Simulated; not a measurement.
# CH4CdO: results and run times by method

CH4CdO has 7 atoms, and is taken here as neutral and with spin multiplicity 1. A run at the CCSD(T)/def2-TZVP level (126 basis functions) needed 33 s, on 2 threads of an Arm Neoverse V2. Every run below took under a minute.

Neighbour distances: Cd–O 1.96 Å, C–O 1.40 Å, Cd–H 1.62 Å, C–H 1.10 Å. Single points, computed with an electronic-structure code. Each one ran with 2 threads of an Arm Neoverse V2.

| Method | Basis | Energy (hartree) | HOMO–LUMO gap (eV) | Wall time | Notes |
| --- | --- | --- | --- | --- | --- |
| r²SCAN-D4 | def2-SVP (79 functions) | −283.31671 | 3.31 | 1.3 s | no search from other starts; core potential |
| HF | STO-3G (41 functions) | −5525.14239 | – | 0.28 s |  |

No ratio is drawn from the two times, since the runs differ in settings.

Another geometry was used too. Neighbour distances: Cd–O 1.97 Å, C–O 1.39 Å, Cd–H 1.64 Å, C–H 1.11 Å. Single point, run with an electronic-structure code. Settings: def2-TZVP (126 functions); core potential. CCSD(T) (2 frozen orbitals) took 33 s on 2 threads of an Arm Neoverse V2. Result: energy −282.87963 hartree, correlation energy −0.94556 hartree.

The CCSD(T)/def2-TZVP run was launched with `dft run input.yaml --threads 2 --pin off --max-ram 5220MiB --events-out events.jsonl --progress --plain --runs-dir runs`.

Times are wall-clock times, each measured once on a shared host, where other jobs can slow it. The program was a development build of December 2026, and later builds may differ in speed. Unless noted, its times include a search for a lower state from other starts. The results hold for the settings shown, and need not be converged.
